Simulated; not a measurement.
# CH4FGeSn: results and run times by method

CH4FGeSn has 8 atoms, and is taken here with a charge of +1 and with spin multiplicity 1. A run at the r²SCAN-D4/def2-SVP level (106 basis functions) finished in 1.2 s, on 2 threads of an Intel Xeon 6975P-C (Granite Rapids). Every run below took under ten seconds.

Neighbour distances: Sn–C 2.23 Å, Ge–F 1.96 Å, Ge–H 1.63 Å, C–H 1.10 to 1.11 Å. No bond of normal length joins CH3Sn and GeHF, which come within 2.52 Å. Single points, computed with an electronic-structure code. Hardware for each run: 2 threads of an Intel Xeon 6975P-C (Granite Rapids).

| Method | Basis | Energy (hartree) | HOMO–LUMO gap (eV) | Wall time | Notes |
| --- | --- | --- | --- | --- | --- |
| r²SCAN-D4 | def2-SVP (106 functions) | −2431.03355 | 2.46 | 1.2 s | no search from other starts; core potential |
| HF | STO-3G (59 functions) | −8152.60392 | – | 0.73 s |  |

No ratio is drawn from the two times, since the runs differ in settings.

The r²SCAN-D4/def2-SVP run was launched with `dft run input.yaml --threads 2 --pin off --max-ram 4350MiB --events-out events.jsonl --progress --plain --runs-dir runs`.

Each time is the wall time of a single run on a shared host, where other jobs can slow it. The times of the program are those of a development build of December 2026. Unless noted, its times include a search for a lower state from other starts. Results belong to these settings; their convergence is not shown here.
